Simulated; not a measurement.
# How long does BHLYP take for C2H9ClNPSi?

C2H9ClNPSi (SMILES CNC[SiH](P)Cl) has 15 atoms, and is taken here as neutral and with spin multiplicity 1. A geometry optimisation at the BHLYP/def2-SVP level (141 basis functions) needed 66 s, on 2 threads of an Intel Xeon Platinum 8488C (Sapphire Rapids). Every run below took under five minutes.

Neighbour distances at the start include: Si–Cl 2.05 Å, Si–P 2.21 Å, Si–C 1.80 Å, C–N 1.45 to 1.49 Å. Geometry optimisations, run with an electronic-structure code.

| Method | Basis | Energy (hartree) | Dipole (D) | Wall time | Hardware |
| --- | --- | --- | --- | --- | --- |
| BHLYP | def2-SVP (141 functions) | −1226.93428 | 1.08 | 66 s | 2 threads, Intel Xeon Platinum 8488C (Sapphire Rapids) |
| r²SCANh-D4 | STO-3G (51 functions) | −1213.48499 | 2.66 | 2.0 min | 1 thread, AMD EPYC 7R43 (Zen 3) |

No ratio is drawn from the two times, since the runs differ in hardware and settings.

The BHLYP/def2-SVP run was launched with `dft run input.yaml --threads 2 --pin off --max-ram 3072MiB --backend cpu --events-out ev --progress --plain --runs-dir out`.

Each time is the wall time of a single run on a host shared with other jobs, which makes it rough. The times of the program are those of a development build of December 2026. Unless noted, its times include a search for a lower state from other starts. Results belong to these settings; their convergence is not shown here.
